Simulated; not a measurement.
CH4AlOS at 9 levels of theory: results, times and hardware

CH4AlOS (SMILES C[O][Al][SH]) has 8 atoms, and is taken here as neutral and with spin multiplicity 4, which need not be its ground state. A run at the CCSD(T)/def2-SVP level (84 basis functions) needed 65 s, on 1 thread of an Arm Neoverse V2. Every run below took under five minutes.

Neighbour distances include: Al–S 2.21 Å, Al–O 1.68 Å, C–O 1.40 Å, S–H 1.34 Å. Single points, run with an electronic-structure code. Settings: def2-SVP (84 functions); unrestricted. Hardware for each run: 1 thread of an Arm Neoverse V2.

Method   Energy (hartree)  Correlation energy (hartree)  Wall time  Notes
SVWN5    −752.59150        –                             12 s
revPBE   −755.77098        –                             23 s
r²SCAN   −755.81817        –                             78 s
HF       −754.10816        –                             8.7 s
B3LYP    −755.95964        –                             20 s
BHLYP    −755.84976        –                             17 s
PBE0     −755.54083        –                             18 s
MP2      −754.57978        −0.47162                      8.4 s      12 frozen orbitals
CCSD(T)  −754.63770        −0.52954                      65 s       12 frozen orbitals

No ratio to SVWN5 is drawn for the higher levels, because of different settings or searches for a lower state. MP2 gives 89 % of the correlation energy of CCSD(T).

The CCSD(T) run was launched with:
    dft run input.yaml --threads 1 --pin off --max-ram 2610MiB --events-out events.jsonl --progress --plain --runs-dir runs

Times are wall-clock times, each measured once on a host shared with other jobs, which makes it rough. The times of the program are those of a development build of December 2026. Unless noted, its times include a search for a lower state from other starts. Results belong to these settings; their convergence is not shown here.
